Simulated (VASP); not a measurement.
# TaSn: results and run times by method

The system is a crystal of composition TaSn. A relaxation of cell and atoms at the r²SCAN level (4 atoms, 6×6×4 k mesh) finished in 39 min in VASP, with 1 MPI rank on an Intel Xeon 6975P-C (Granite Rapids).

Starting cell: 4 atoms, space group P6_3/mmc, edges of 4.211, 4.211 and 5.380 Å, angles of 90°, 90° and 120°, 20.65 Å³ per atom. Relaxation of cell and atoms, computed with VASP 6.6.1. Settings: plane waves to 500 eV with PAW (Sn_d, Ta_pv); a 6×6×4 k mesh; no spin polarisation. PBE took 3.2 min with 1 MPI rank on an Intel Xeon. Result: relaxed volume 22.75 Å³/atom, no gap.

Starting cell: 4 atoms, space group P6_3mc, edges of 4.067, 4.067 and 6.512 Å, angles of 90°, 90° and 120°, 23.32 Å³ per atom. Relaxation of cell and atoms, computed with VASP 6.6.1. Settings: plane waves to 600 eV with PAW (Sn_d, Ta_pv); a 6×6×4 k mesh; no spin polarisation. r²SCAN took 39 min with 1 MPI rank on an Intel Xeon 6975P-C (Granite Rapids). Result: relaxed volume 27.22 Å³/atom, no gap.

The time of r²SCAN includes a first step with PBE, which took 21 s.

Each step of the r²SCAN run was launched with `mpirun -np 1 vasp_std > vasp.out`.

Each time is the wall time of a single run on a shared host, where other jobs can slow it. The results hold for the settings shown, and need not be converged.
